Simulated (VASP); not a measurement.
# How long does r²SCAN take for Ag3BiAs?

The system is a crystal of composition Ag3BiAs. A run at the r²SCAN level (10 atoms, 6×6×6 k mesh) needed 22 min in VASP, with 1 MPI rank on an Intel Xeon (Emerald Rapids).

Cell: 10 atoms, space group P-42_1m, edges of 6.531, 6.531 and 5.330 Å, angles of 90°, 22.74 Å³ per atom. Single points with forces and stress, run with VASP 6.6.1. Settings: a 6×6×6 k mesh; no spin polarisation.
- PBE (plane waves to 500 eV with PAW (Ag, As, Bi_d)): 7.2 min with 1 MPI rank on an AMD EPYC (Zen 5); no gap, pressure 0.0 GPa, largest force 0.007 eV/Å
- r²SCAN (plane waves to 550 eV with PAW (Ag, As, Bi_d); also fields on a grid): 22 min with 1 MPI rank on an Intel Xeon (Emerald Rapids); no gap, pressure −1.8 GPa, largest force 0.078 eV/Å

No ratio is drawn from the two times, since the runs differ in hardware and settings. The time of r²SCAN includes a first step with PBE, which took 6.5 min.

Each step of the r²SCAN run was launched with `mpirun -np 1 vasp_std > vasp.out`.

Each time is the wall time of a single run on a host shared with other jobs, which makes it rough. The results hold for the settings shown, and need not be converged.
